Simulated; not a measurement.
# What SVWN5 and BHLYP cost for C2H7BrSi

C2H7BrSi has 11 atoms, and is taken here with a charge of +1 and with spin multiplicity 2. A run at the BHLYP-D3(BJ)-ATM/ANO-RCC-VTZP level (235 basis functions) finished in 2.6 min, on 4 threads of an Intel Xeon 6975P-C (Granite Rapids). Every run below took under five minutes.

Neighbour distances: C–Br 1.95 Å, Si–C 1.86 to 1.88 Å, Si–H 1.49 Å, C–H 1.09 Å. Single points, run with an electronic-structure code. Each run used 4 threads of an Intel Xeon 6975P-C (Granite Rapids).
- SVWN5 (def2-TZVP, 189 functions; restricted open-shell; no search from other starts): 0.95 s; energy −2938.28416 hartree
- BHLYP-D3(BJ)-ATM (ANO-RCC-VTZP, 235 functions; unrestricted; also forces): 2.6 min; energy −2976.47001 hartree

No cost ratio is given, since the runs differ in settings.

The BHLYP-D3(BJ)-ATM/ANO-RCC-VTZP run was launched with `dft run in.yaml --threads 4 --pin off --events-out ev --progress --plain --max-ram 10444MiB`.

Times are wall-clock times, each measured once on a shared host, where other jobs can slow it. The program was a development build of December 2026, and later builds may differ in speed. Unless noted, its times include a search for a lower state from other starts. Results belong to these settings; their convergence is not shown here.
